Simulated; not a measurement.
# Timings for C2H8BGa: LDA, CCSD(T) and more

C2H8BGa (SMILES CC[BH][GaH2]) has 12 atoms, and is taken here as neutral and with spin multiplicity 1. A run at the CCSD(T)/def2-TZVPP level (253 basis functions) took 2.7 min, on 4 threads of an Arm Neoverse V2. Every run below took under five minutes.

Neighbour distances include: Ga–B 2.08 Å, C–C 1.52 Å, B–C 1.56 Å, Ga–H 1.58 Å. Single points, computed with an electronic-structure code. Each one ran with 4 threads of an Arm Neoverse V2.

| Method | Basis | Energy (hartree) | Correlation energy (hartree) | HOMO–LUMO gap (eV) | Dipole (D) | Wall time | Notes |
| --- | --- | --- | --- | --- | --- | --- | --- |
| LDA | def2-TZVPP (253 functions) | −2026.60884 | – | 3.27 | – | 1.3 s |  |
| BLYP-D4 | def2-TZVPP (253 functions) | −2030.73523 | – | 3.47 | – | 2.2 s |  |
| B97M-V | def2-TZVPP (253 functions) | −2030.36930 | – | 3.97 | – | 10 s |  |
| r²SCAN-D4 | def2-TZVPP (253 functions) | −2030.63803 | – | 3.97 | 1.52 | 4.9 s | also forces |
| CAM-B3LYP-D4 | def2-TZVPP (253 functions) | −2030.77679 | – | 7.88 | – | 3.2 s |  |
| HSE06-D4 | def2-TZVPP (253 functions) | −2030.32340 | – | 4.71 | – | 3.2 s |  |
| PBE0-D4 | def2-TZVPP (253 functions) | −2030.33219 | – | 5.49 | – | 3.0 s |  |
| PBE-QIDH | def2-TZVPP (253 functions) | −2029.97236 | – | – | – | 5.5 s | 12 frozen orbitals |
| MP2 | def2-QZVPP (500 functions) | −2029.32766 | −0.96247 | – | – | 25 s | 12 frozen orbitals |
| RPA@PBE | def2-TZVPP (253 functions) | −2029.44263 | −1.18174 | – | – | 5.5 s | 12 frozen orbitals |
| CCSD(T) | def2-TZVPP (253 functions) | −2029.07917 | −0.75948 | – | – | 2.7 min | 12 frozen orbitals |

On like hardware and at like settings, PBE-QIDH/def2-TZVPP took about 4.2 times as long as LDA/def2-TZVPP, RPA@PBE/def2-TZVPP about 4.2 times and CCSD(T)/def2-TZVPP about 130 times. No ratio to LDA/def2-TZVPP is drawn for r²SCAN-D4/def2-TZVPP or MP2/def2-QZVPP, since the runs differ in settings.

The CCSD(T)/def2-TZVPP run was launched with `dft run in.yaml --threads 4 --pin off --events-out ev --progress --plain --max-ram 10444MiB`.

Each time is the wall time of a single run on a host shared with other jobs, which makes it rough. The times of the program are those of a development build of December 2026. Unless noted, its times include a search for a lower state from other starts. The results hold for the settings shown, and need not be converged.
